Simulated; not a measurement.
# SnGeSiH4 at 2 levels of theory: results, times and hardware

SnGeSiH4 (SMILES [SiH2]=[Ge][SnH2+]) has 7 atoms, and is taken here with a charge of +1 and with spin multiplicity 2. A run at the r²SCAN-D4/def2-SVP level (96 basis functions) needed 2.0 s, on 2 threads of an Intel Xeon 6975P-C (Granite Rapids). Every run below took under ten seconds.

Neighbour distances: Sn–Ge 2.70 Å, Ge–Si 2.41 Å, Sn–H 1.77 to 1.78 Å, Si–H 1.48 Å. Single points, run with an electronic-structure code. Settings: unrestricted. Each one ran with 2 threads of an Intel Xeon 6975P-C (Granite Rapids).

| Method | Basis | Energy (hartree) | Wall time | Notes |
| --- | --- | --- | --- | --- |
| r²SCAN-D4 | def2-SVP (96 functions) | −2582.54602 | 2.0 s | no search from other starts; core potential |
| HF | STO-3G (58 functions) | −8302.72913 | 1.5 s |  |

No cost ratio is given, since the runs differ in settings.

The r²SCAN-D4/def2-SVP run was launched with `dft run input.yaml --threads 2 --pin off --max-ram 4350MiB --events-out events.jsonl --progress --plain --runs-dir runs`.

Each time is the wall time of a single run on a host shared with other jobs, which makes it rough. The times of the program are those of a development build of December 2026. Unless noted, its times include a search for a lower state from other starts. Results belong to these settings; their convergence is not shown here.
